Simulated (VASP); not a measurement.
Timings for Al7H24: PBE and r²SCAN

The system is a supercell of composition Al7H24 with a charge of −2 per cell. A run at the r²SCAN level (31 atoms, 3×3×3 k mesh) finished in 12 min in VASP, with 1 MPI rank on an AMD EPYC (Zen 3).

Cell: 31 atoms, edges of 6.448 Å, angles of 86.8°, 8.61 Å³ per atom. Single points with forces, stress and populations, run with VASP 6.6.1. Settings: a 3×3×3 k mesh; spin-polarised. Hardware for each run: 1 MPI rank on an AMD EPYC (Zen 3).

Method  Basis                Gap (eV)  Largest force (eV/Å)  Net moment (μB)  Wall time  Notes
PBE     PAW (Al, H), 400 eV  none      0.020                 0.89             5.2 min    also fields on a grid
r²SCAN  PAW (Al, H), 440 eV  none      0.112                 1.00             12 min     also field gradients

No ratio is drawn from the two times, since the runs differ in settings. The time of r²SCAN includes a first step with PBE, which took 3.2 min.

Each step of the r²SCAN run was launched with:
    mpirun -np 1 vasp_std > vasp.out

Each time is the wall time of a single run on a shared host, where other jobs can slow it. Results belong to these settings; their convergence is not shown here.
